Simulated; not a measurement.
C2H8GeO3Si: results and run times by method

C2H8GeO3Si (SMILES [SiH3][O][GeH]1[O]CC[O]1) has 15 atoms, and is taken here as neutral and with spin multiplicity 1. A run at the CCSD(T)/def2-SVP level (160 basis functions) finished in 65 s, on 4 threads of an Arm Neoverse V1. Every run below took under five minutes.

Neighbour distances include: Ge–O 1.75 to 1.78 Å, Si–O 1.67 Å, C–O 1.42 Å, C–C 1.53 Å. Single points, computed with an electronic-structure code. Hardware for each run: 4 threads of an Arm Neoverse V1.

Method   Basis                       Energy (hartree)  Correlation energy (hartree)  Wall time  Notes
MP2      def2-TZVPP (357 functions)  −2670.94189       −1.41318                      13 s       19 frozen orbitals
CCSD(T)  def2-SVP (160 functions)    −2670.00970       −1.22813                      65 s       19 frozen orbitals

No cost ratio is given, since the runs differ in settings.

Another geometry was used too. Neighbour distances include: Ge–O 1.71 to 1.77 Å, Si–O 1.64 Å, C–O 1.41 Å, C–C 1.54 Å. Single point, run with an electronic-structure code. Settings: def2-SVP (160 functions); no search from other starts. r²SCAN-D4 took 2.7 s on 4 threads of an Arm Neoverse V1. Result: energy −2672.49275 hartree.

The CCSD(T)/def2-SVP run was launched with:
    dft run input.yaml --threads 4 --pin off --max-ram 7830MiB --events-out events.jsonl --progress --plain --runs-dir runs

Times are wall-clock times, each measured once on a host shared with other jobs, which makes it rough. The program was a development build of December 2026, and later builds may differ in speed. Unless noted, its times include a search for a lower state from other starts. Results belong to these settings; their convergence is not shown here.
